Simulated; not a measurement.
# The cost of calculations on InGa11N12

The system is a periodic cell of composition InGa11N12. A run at the HSE06 level (96 atoms, 1×1×1 k mesh) needed 51 s, on one NVIDIA GB300 GPU and 32 threads of an Arm Neoverse V2. Every run below took under a minute.

Cell: 96 atoms, space group P1, edges of 9.635, 11.128 and 10.459 Å, angles of 90°, 11.68 Å³ per atom. Single points with forces, populations and analysis of states, run with an electronic-structure code. Settings: a 1×1×1 k mesh; no spin polarisation. Each run used one NVIDIA GB300 GPU and 32 threads of an Arm Neoverse V2.
- PBE (plane waves to 420 eV with PAW): 5.0 s; gap 1.62 eV, largest force 0.079 eV/Å
- r²SCAN (plane waves to 500 eV with PAW): 7.4 s; gap 2.02 eV, largest force 0.107 eV/Å
- HSE06 (plane waves to 420 eV with PAW): 51 s; gap 2.90 eV, largest force 0.130 eV/Å

No ratio to PBE is drawn for r²SCAN or HSE06, because of different settings or a GPU on a shared host. The gap is 1.28 eV wider with HSE06 than with PBE.

The HSE06 run was launched with `dft run in.yaml --threads 32 --pin off --max-ram 171000MiB --runs-dir r --events-out ev --progress --plain --backend cuda --devices 0,`.

Each time is the wall time of a single run on a host shared with other jobs, which makes it rough. Other jobs may have used the GPU too. The program was a development build of December 2026, and later builds may differ in speed. Gaps are read on the k mesh, which can miss the band edges. Results belong to these settings; their convergence is not shown here.
